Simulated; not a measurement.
Timings for C3H5GaMg: HF and r²SCAN

C3H5GaMg has 10 atoms, and is taken here as neutral and with spin multiplicity 1. A run at the r²SCAN-D4/def2-SVP level (117 basis functions) finished in 4.5 s, on 2 threads of an Intel Xeon at 2.5 GHz (Skylake/Cascade Lake). Every run below took under ten seconds.

Neighbour distances include: Mg–Ga 2.63 Å, Ga–C 2.25 Å, Mg–C 2.28 Å, C–C 1.26 to 1.36 Å. Single points, run with an electronic-structure code. Each one ran with 2 threads of an Intel Xeon at 2.5 GHz (Skylake/Cascade Lake).

Method     Basis                     Energy (hartree)  HOMO–LUMO gap (eV)  Wall time  Notes
r²SCAN-D4  def2-SVP (117 functions)  −2241.64578       2.67                4.5 s      no search from other starts
HF         STO-3G (47 functions)     −2212.95442       –                   2.5 s

No ratio is drawn from the two times, since the runs differ in settings.

The r²SCAN-D4/def2-SVP run was launched with:
    dft run input.yaml --threads 2 --pin off --max-ram 4350MiB --events-out events.jsonl --progress --plain --runs-dir runs

Each time is the wall time of a single run on a host shared with other jobs, which makes it rough. The times of the program are those of a development build of December 2026. Unless noted, its times include a search for a lower state from other starts. Results belong to these settings; their convergence is not shown here.
